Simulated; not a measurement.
# The cost of calculations on C4MoN4S

C4MoN4S has 10 atoms, and is taken here as neutral and with spin multiplicity 3, which need not be its ground state. A run at the PBE0-D4/def2-TZVPD level (382 basis functions) finished in 3.9 min, on 4 threads of an Arm Neoverse V2. Every run below took under five minutes.

Neighbour distances: Mo–S 2.10 Å, Mo–C 2.10 Å, C–N 1.17 Å. Single points, run with an electronic-structure code. Settings: def2-TZVPD (382 functions); unrestricted; no search from other starts; core potential. Each run used 4 threads of an Arm Neoverse V2.

| Method | Energy (hartree) | Wall time | Notes |
| --- | --- | --- | --- |
| PBE-D4 | −837.33749 | 36 s | started from an earlier run |
| CAM-B3LYP-D4 | −837.63241 | 4.4 min | started from an earlier run |
| PBE0-D4 | −837.26585 | 3.9 min |  |

No ratio to PBE-D4 is drawn for CAM-B3LYP-D4 or PBE0-D4, because of different settings or a start from an earlier run.

The PBE0-D4 run was launched with `dft run in.yaml --threads 4 --pin off --events-out ev --progress --plain --max-ram 6963MiB`.

Each time is the wall time of a single run on a host shared with other jobs, which makes it rough. The times of the program are those of a development build of December 2026. Results belong to these settings; their convergence is not shown here.
